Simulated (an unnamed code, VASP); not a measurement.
# Ga16As7P9 at 3 levels of theory: results, times and hardware

The system is an interface cell of composition Ga16As7P9. A run at the HSE06 level (32 atoms, 4×4×1 k mesh) finished in 52 s in the unnamed code, on one NVIDIA H100 GPU and 4 threads of an AMD EPYC 7R13 (Zen 3).

Cell: 32 atoms, edges of 4.002, 4.002 and 43.314 Å, angles of 90°. Single points with forces, populations and analysis of states, computed with the unnamed code. Settings: a 4×4×1 k mesh; no spin polarisation. Hardware for each run: one NVIDIA H100 GPU and 4 threads of an AMD EPYC 7R13 (Zen 3).

| Method | Basis | Gap (eV) | Largest force (eV/Å) | Wall time | Notes |
| --- | --- | --- | --- | --- | --- |
| r²SCAN | PAW, 500 eV | 1.14 | 0.026 | 6.6 s |  |
| HSE06 | PAW, 420 eV | 1.55 | 0.019 | 52 s | also fields on a grid |

No ratio is drawn from the two times, since the runs differ in settings.

The cell is the same as above. Single point with forces and stress, computed with VASP 6.6.1. Settings: plane waves to 400 eV with PAW (As, Ga_d, P); a 6×6×1 k mesh; no spin polarisation; PBEsol with 1 MPI rank on an Intel Xeon. Result: gap 0.80 eV, largest force 0.026 eV/Å.

The HSE06 run was launched with `dft run in.yaml --threads 4 --pin off --max-ram 42750MiB --runs-dir r --events-out ev --progress --plain --backend cuda --devices 0, --max-vram 37GiB`.

Times are wall-clock times, each measured once on a host shared with other jobs, which makes it rough. Other jobs may have used the GPU too. The unnamed code was a development build of December 2026, and later builds may differ in speed. Gaps lie between the cell's highest filled and lowest empty level on the k mesh. The results hold for the settings shown, and need not be converged.
